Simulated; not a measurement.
Timings for C6H8ClO: HF and r²SCAN

C6H8ClO (SMILES [CH+]1[CH-]C2COC1C[Cl+]2) has 16 atoms, and is taken here with a charge of +1 and with spin multiplicity 1. A run at the r²SCAN-D4/def2-SVP level (156 basis functions) finished in 2.7 s, on 4 threads of an Arm Neoverse V1.

Neighbour distances: C–Cl 1.79 to 1.87 Å, C–O 1.41 to 1.42 Å, C–C 1.33 to 1.55 Å, C–H 1.08 to 1.10 Å. Single points, run with an electronic-structure code. Hardware for each run: 4 threads of an Arm Neoverse V1.

Method     Basis                     Energy (hartree)  Wall time  Notes
r²SCAN-D4  def2-SVP (156 functions)  −767.94740        2.7 s      no search from other starts
HF         STO-3G (52 functions)     −757.24764        0.26 s

No cost ratio is given, since the runs differ in settings.

The r²SCAN-D4/def2-SVP run was launched with:
    dft run input.yaml --threads 4 --pin off --max-ram 7830MiB --events-out events.jsonl --progress --plain --runs-dir runs

Times are wall-clock times, each measured once on a host shared with other jobs, which makes it rough. The program was a development build of December 2026, and later builds may differ in speed. Unless noted, its times include a search for a lower state from other starts. The results hold for the settings shown, and need not be converged.
